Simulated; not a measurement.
# CH2F4Sn: results and run times by method

CH2F4Sn (SMILES [F][SnH2][C](F)(F)F) has 8 atoms, and is taken here as neutral and with spin multiplicity 1. A run at the CCSD(T)/def2-TZVPP level (233 basis functions) took 5.0 s, on one NVIDIA H100 GPU and 2 threads of an AMD EPYC 7R13 (Zen 3).

Neighbour distances: Sn–F 1.92 Å, Sn–C 2.20 Å, C–F 1.34 to 1.35 Å, Sn–H 1.70 Å. Single points, run with an electronic-structure code. Settings: core potential.

| Method | Basis | Energy (hartree) | Correlation energy (hartree) | HOMO–LUMO gap (eV) | Dipole (D) | Wall time | Hardware | Notes |
| --- | --- | --- | --- | --- | --- | --- | --- | --- |
| BLYP-D4 | def2-TZVPP (233 functions) | −653.10537 | – | 5.74 | – | 2.6 s | 2 threads, AMD EPYC 7R13 (Zen 3) |  |
| revPBE-D4 | def2-TZVPP (233 functions) | −653.10206 | – | 5.81 | – | 2.5 s | 2 threads, AMD EPYC 7R13 (Zen 3) |  |
| B97M-V | def2-TZVPP (233 functions) | −653.04833 | – | 6.33 | – | 9.0 s | 2 threads, AMD EPYC 7R13 (Zen 3) |  |
| r²SCAN-D4 | def2-TZVPP (233 functions) | −653.08915 | – | 6.43 | 2.79 | 6.5 s | 2 threads, AMD EPYC 7R13 (Zen 3) | also forces |
| BHLYP-D4 | def2-TZVPP (233 functions) | −652.95221 | – | 10.20 | – | 4.8 s | 2 threads, AMD EPYC 7R13 (Zen 3) |  |
| HSE06-D4 | def2-TZVPP (233 functions) | −652.75431 | – | 7.29 | – | 4.4 s | 2 threads, AMD EPYC 7R13 (Zen 3) |  |
| PBE0-D4 | def2-TZVPP (233 functions) | −652.77401 | – | 8.05 | – | 3.8 s | 2 threads, AMD EPYC 7R13 (Zen 3) |  |
| PBE-QIDH | def2-TZVPP (233 functions) | −652.51824 | – | – | – | 13 s | 2 threads, AMD EPYC 7R13 (Zen 3) | 9 frozen orbitals |
| MP2 | def2-QZVPP (427 functions) | −652.16014 | −1.79910 | – | – | 5.5 s | 1 × NVIDIA H100 + 2 threads, AMD EPYC 7R13 (Zen 3) | 9 frozen orbitals |
| RPA@PBE | def2-TZVPP (233 functions) | −652.44052 | −2.19629 | – | – | 9.5 s | 2 threads, AMD EPYC 7R13 (Zen 3) | 9 frozen orbitals |
| CCSD(T) | def2-TZVPP (233 functions) | −651.86816 | −1.52898 | – | – | 5.0 s | 1 × NVIDIA H100 + 2 threads, AMD EPYC 7R13 (Zen 3) | 9 frozen orbitals |

At the same numerical settings on the same kind of machine, B97M-V/def2-TZVPP took about 3.5 times as long as BLYP-D4/def2-TZVPP, and PBE0-D4/def2-TZVPP about 1.5 times. No ratio to BLYP-D4/def2-TZVPP is drawn for some of the others, because of different hardware or settings or possibly different loads on the hosts.

The CCSD(T)/def2-TZVPP run was launched with `dft run in.yaml --threads 2 --pin off --events-out ev --progress --plain --max-ram 22528MiB --backend cuda --devices 0, --max-vram 18GiB`.

Times are wall-clock times, each measured once on a host shared with other jobs, which makes it rough. Other jobs may have used the GPU too. The times of the program are those of a development build of December 2026. Unless noted, its times include a search for a lower state from other starts. The results hold for the settings shown, and need not be converged.
